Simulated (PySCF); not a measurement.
# C3H8O2Si2 at 2 levels of theory: results, times and hardware

C3H8O2Si2 has 15 atoms, and is taken here as neutral and with spin multiplicity 1. An NMR calculation at the PBE0/pcSseg-1 level (173 basis functions) finished in 34 s in PySCF, on 1 thread of an Arm Neoverse N1. Every run below took under a minute.

Neighbour distances include: Si–Si 2.63 Å, Si–C 1.90 to 1.92 Å, C–O 1.21 to 1.34 Å, Si–H 1.49 to 1.50 Å. NMR calculations, computed with PySCF 2.14.0 (with in-house routines). Settings: pcSseg-1 (173 functions); density fitting. Each run used 1 thread of an Arm Neoverse N1.

| Method | Mean C shielding (ppm) | Mean H shielding (ppm) | HOMO–LUMO gap (eV) | Wall time | Notes |
| --- | --- | --- | --- | --- | --- |
| PBE0 | 124.2 | 28.16 | 6.91 | 34 s | continuum solvent, chloroform |
| mPW1PW91 | 123.9 | 28.36 | 6.92 | 33 s |  |

No cost ratio is given, since the runs differ in settings.

Times are wall-clock times, each measured once on a shared host, where other jobs can slow it. Results belong to these settings; their convergence is not shown here.
